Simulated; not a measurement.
# The cost of calculations on Si47C47O

The system is a supercell of composition Si47C47O with a charge of −2 per cell. A run at the HSE06 level (95 atoms, 1×1×1 shifted k mesh) finished in 2.5 min, on 8 threads of an Intel Xeon Platinum 8259CL (Cascade Lake), building on an earlier run. Every run below took under five minutes.

Cell: 95 atoms, edges of 10.718, 10.718 and 10.129 Å, angles of 90°, 90° and 120°, 10.61 Å³ per atom. Single points with forces, run with an electronic-structure code. Settings: a 1×1×1 shifted k mesh; no spin polarisation. Each one ran with 8 threads of an Intel Xeon Platinum 8259CL (Cascade Lake).

| Method | Basis | Gap (eV) | Largest force (eV/Å) | Wall time | Notes |
| --- | --- | --- | --- | --- | --- |
| PBE | PAW (an earlier set), 420 eV | 1.28 | 0.011 | 7.5 s | started from an earlier run |
| r²SCAN | PAW (an earlier set), 500 eV | 1.59 | 0.215 | 20 s |  |
| HSE06 | PAW (an earlier set), 420 eV | 2.13 | 0.281 | 2.5 min | started from an earlier run; also populations and analysis of states |

No ratio to PBE is drawn for r²SCAN or HSE06, since the runs differ in settings. From PBE to HSE06 the gap goes from 1.28 to 2.13 eV.

The HSE06 run was launched with `dft run input.yaml --threads 8 --pin off --max-ram 19783MiB --backend cpu --events-out ev --progress --plain --runs-dir out`.

Each time is the wall time of a single run on a host shared with other jobs, which makes it rough. The program was a development build of December 2026, and later builds may differ in speed. Gaps lie between the cell's highest filled and lowest empty level on the k mesh. The results hold for the settings shown, and need not be converged.
